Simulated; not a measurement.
# What HF and r²SCAN cost for C3H3BBe

C3H3BBe has 8 atoms, and is taken here as neutral and with spin multiplicity 1. A run at the r²SCAN-D4/def2-SVP level (80 basis functions) needed 2.0 s, on 2 threads of an Intel Xeon at 2.5 GHz (Skylake/Cascade Lake). Every run below took under ten seconds.

Neighbour distances include: C–C 1.21 to 1.38 Å, B–C 1.37 Å, Be–C 1.73 Å, Be–B 2.06 Å. Single points, computed with an electronic-structure code. Each run used 2 threads of an Intel Xeon at 2.5 GHz (Skylake/Cascade Lake).

| Method | Basis | Energy (hartree) | HOMO–LUMO gap (eV) | Wall time | Notes |
| --- | --- | --- | --- | --- | --- |
| r²SCAN-D4 | def2-SVP (80 functions) | −155.35870 | 2.83 | 2.0 s | no search from other starts |
| HF | STO-3G (28 functions) | −152.59641 | – | 0.37 s |  |

No ratio is drawn from the two times, since the runs differ in settings.

The r²SCAN-D4/def2-SVP run was launched with `dft run input.yaml --threads 2 --pin off --max-ram 4350MiB --events-out events.jsonl --progress --plain --runs-dir runs`.

Each time is the wall time of a single run on a shared host, where other jobs can slow it. The times of the program are those of a development build of December 2026. Unless noted, its times include a search for a lower state from other starts. The results hold for the settings shown, and need not be converged.
